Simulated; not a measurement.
# What PBE and PBE0 cost for Al15As14H36

Al15As14H36 has 65 atoms, and is taken here as neutral and with spin multiplicity 2. A run at the PBE0-D4/def2-SVP level (898 basis functions) took 36 s, on one NVIDIA H100 GPU and 11 threads of an AMD EPYC 7R13 (Zen 3). Every run below took under a minute.

Neighbour distances: Al–As 2.43 to 2.68 Å, Al–Al 3.01 Å, As–H 1.52 to 1.54 Å, Al–H 1.60 to 1.68 Å. Single points, run with an electronic-structure code. Settings: def2-SVP (898 functions); unrestricted; no search from other starts; density fitting. Each run used one NVIDIA H100 GPU and 11 threads of an AMD EPYC 7R13 (Zen 3).
- PBE-D4 (started from an earlier run): 22 s; energy −34949.50674 hartree
- PBE0-D4: 36 s; energy −34950.84687 hartree
- r²SCAN0-D4 (started from an earlier run): 34 s; energy −34955.60349 hartree

No ratio to PBE-D4 is drawn for PBE0-D4 or r²SCAN0-D4, because of different settings or a start from an earlier run.

The PBE0-D4 run was launched with `dft run in.yaml --threads 11 --pin off --events-out ev --progress --plain --max-ram 174080MiB --backend cuda --devices 0, --max-vram 75GiB`.

Each time is the wall time of a single run on a shared host, where other jobs can slow it. The times of the program are those of a development build of December 2026. Results belong to these settings; their convergence is not shown here.
